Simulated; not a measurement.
# The cost of calculations on HfH2O2Cl2

HfH2O2Cl2 has 7 atoms, and is taken here as neutral and with spin multiplicity 1. A geometry optimisation at the PBE0-D4/def2-TZVP level (188 basis functions) finished in 39 s, on 4 threads of an Arm Neoverse V1.

Neighbour distances at the start: Hf–Cl 2.25 Å, Hf–O 1.85 Å, Hf–H 2.48 Å, O–H 0.96 Å. Geometry optimisation, run with an electronic-structure code. Settings: def2-TZVP (188 functions); core potential. PBE0-D4 took 39 s on 4 threads of an Arm Neoverse V1. Result: energy −1120.00591 hartree, dipole 3.92 D.

Neighbour distances: Hf–Cl 2.25 Å, Hf–O 1.85 Å, Hf–H 2.48 Å, O–H 0.96 Å. Single point, computed with an electronic-structure code. Settings: def2-SVP (106 functions); no search from other starts; core potential. r²SCAN-D4 took 2.9 s on 2 threads of an Arm Neoverse V1. Result: energy −1119.83013 hartree, HOMO–LUMO gap 6.60 eV.

The PBE0-D4/def2-TZVP run was launched with `dft run in.yaml --threads 4 --pin off --events-out ev --progress --plain --max-ram 10444MiB`.

Times are wall-clock times, each measured once on a host shared with other jobs, which makes it rough. The program was a development build of December 2026, and later builds may differ in speed. Unless noted, its times include a search for a lower state from other starts. Results belong to these settings; their convergence is not shown here.
